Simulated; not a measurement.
CH7ClGeSi at 8 levels of theory: results, times and hardware

CH7ClGeSi (SMILES [SiH3][CH2][GeH2][Cl]) has 11 atoms, and is taken here as neutral and with spin multiplicity 1. A run at the CCSD(T)/def2-TZVPP level (261 basis functions) took 3.8 min, on 4 threads of an Arm Neoverse V1. Every run below took under five minutes.

Neighbour distances include: Ge–Cl 2.16 Å, Ge–C 1.94 Å, Si–C 1.88 Å, Ge–H 1.54 Å. Single points, computed with an electronic-structure code. Each run used 4 threads of an Arm Neoverse V1.

Method     Basis                       Energy (hartree)  Correlation energy (hartree)  HOMO–LUMO gap (eV)  Dipole (D)  Wall time  Notes
PBE-D4     def2-TZVPP (261 functions)  −2868.37842       –                             6.29                2.38        3.2 s      also forces
r²SCAN-D4  def2-TZVPP (261 functions)  −2869.00404       –                             6.95                2.47        6.5 s      also forces
B3LYP-D4   def2-TZVPP (261 functions)  −2869.19973       –                             8.02                2.45        7.0 s      also forces
PBE0-D4    def2-TZVPP (261 functions)  −2868.51350       –                             8.52                –           4.2 s
ωB97X-V    def2-TZVPP (261 functions)  −2868.78316       –                             12.94               –           11 s
B2PLYP     def2-TZVPP (261 functions)  −2868.43116       –                             –                   –           7.5 s      20 frozen orbitals
MP2        def2-QZVPP (496 functions)  −2866.95681       −1.05857                      –                   –           30 s       20 frozen orbitals
CCSD(T)    def2-TZVPP (261 functions)  −2866.67340       −0.84090                      –                   –           3.8 min    20 frozen orbitals

On like hardware and at like settings, r²SCAN-D4/def2-TZVPP took about 2.1 times as long as PBE-D4/def2-TZVPP, and B3LYP-D4/def2-TZVPP about 2.2 times. No ratio to PBE-D4/def2-TZVPP is drawn for the other higher levels, since the runs differ in settings.

The CCSD(T)/def2-TZVPP run was launched with:
    dft run in.yaml --threads 4 --pin off --events-out ev --progress --plain --max-ram 10444MiB

Times are wall-clock times, each measured once on a shared host, where other jobs can slow it. The program was a development build of December 2026, and later builds may differ in speed. Unless noted, its times include a search for a lower state from other starts. Results belong to these settings; their convergence is not shown here.
